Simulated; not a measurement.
C2H5NOSi: results and run times by method

C2H5NOSi has 10 atoms, and is taken here as neutral and with spin multiplicity 1. A run at the CCSD(T)/def2-TZVPP level (236 basis functions) finished in 3.2 min, on 4 threads of an Arm Neoverse N1. Every run below took under five minutes.

Neighbour distances include: Si–N 1.76 Å, C–O 1.26 Å, C–N 1.33 Å, C–C 1.39 Å. Single points, run with an electronic-structure code. Each run used 4 threads of an Arm Neoverse N1.

Method     Basis                       Energy (hartree)  Correlation energy (hartree)  HOMO–LUMO gap (eV)  Dipole (D)  Wall time  Notes
PBE-D4     def2-TZVPP (236 functions)  −498.28922        –                             2.60                4.21        3.6 s      also forces
r²SCAN-D4  def2-TZVPP (236 functions)  −498.53764        –                             3.18                4.31        7.0 s      also forces
PBE0-D4    def2-TZVPP (236 functions)  −498.31585        –                             5.11                –           4.0 s
ωB97M-V    def2-TZVPP (236 functions)  −498.57641        –                             9.65                4.42        17 s       also forces
ωB97X-V    def2-TZVPP (236 functions)  −498.55926        –                             9.90                –           11 s
B2PLYP     def2-TZVPP (236 functions)  −498.39407        –                             –                   –           8.5 s      9 frozen orbitals
MP2        def2-QZVPP (448 functions)  −497.82242        −0.92266                      –                   –           34 s       9 frozen orbitals
CCSD(T)    def2-TZVPP (236 functions)  −497.81924        −0.93814                      –                   –           3.2 min    9 frozen orbitals

At the same numerical settings on the same kind of machine, r²SCAN-D4/def2-TZVPP took about 2.0 times as long as PBE-D4/def2-TZVPP, and ωB97M-V/def2-TZVPP about 4.6 times. No ratio to PBE-D4/def2-TZVPP is drawn for the other higher levels, since the runs differ in settings.

The CCSD(T)/def2-TZVPP run was launched with:
    dft run in.yaml --threads 4 --pin off --events-out ev --progress --plain --max-ram 10444MiB

Times are wall-clock times, each measured once on a shared host, where other jobs can slow it. The times of the program are those of a development build of December 2026. Unless noted, its times include a search for a lower state from other starts. The results hold for the settings shown, and need not be converged.
